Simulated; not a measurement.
# The cost of calculations on Ga7P7

Ga7P7 has 14 atoms, and is taken here with a charge of +1 and with spin multiplicity 2. A run at the PBE0-D4/def2-TZVP level (595 basis functions) took 14 s, on one NVIDIA H100 GPU and 2 threads of an AMD EPYC 7R13 (Zen 3).

Neighbour distances: Ga–Ga 2.79 to 2.99 Å, Ga–P 2.18 to 2.70 Å, P–P 2.30 Å. Single points, run with an electronic-structure code. Settings: def2-TZVP (595 functions); unrestricted; no search from other starts; density fitting. Hardware for each run: one NVIDIA H100 GPU and 2 threads of an AMD EPYC 7R13 (Zen 3).
- PBE-D4 (started from an earlier run): 8.0 s; energy −15860.56570 hartree
- CAM-B3LYP-D4 (started from an earlier run): 40 s; energy −15864.41438 hartree
- PBE0-D4: 14 s; energy −15860.98050 hartree

No ratio to PBE-D4 is drawn for CAM-B3LYP-D4 or PBE0-D4, because of different settings or a start from an earlier run.

The PBE0-D4 run was launched with `dft run in.yaml --threads 2 --pin off --events-out ev --progress --plain --max-ram 22528MiB --backend cuda --devices 0, --max-vram 18GiB`.

Times are wall-clock times, each measured once on a host shared with other jobs, which makes it rough. Other jobs may have used the GPU too. The times of the program are those of a development build of December 2026. The results hold for the settings shown, and need not be converged.
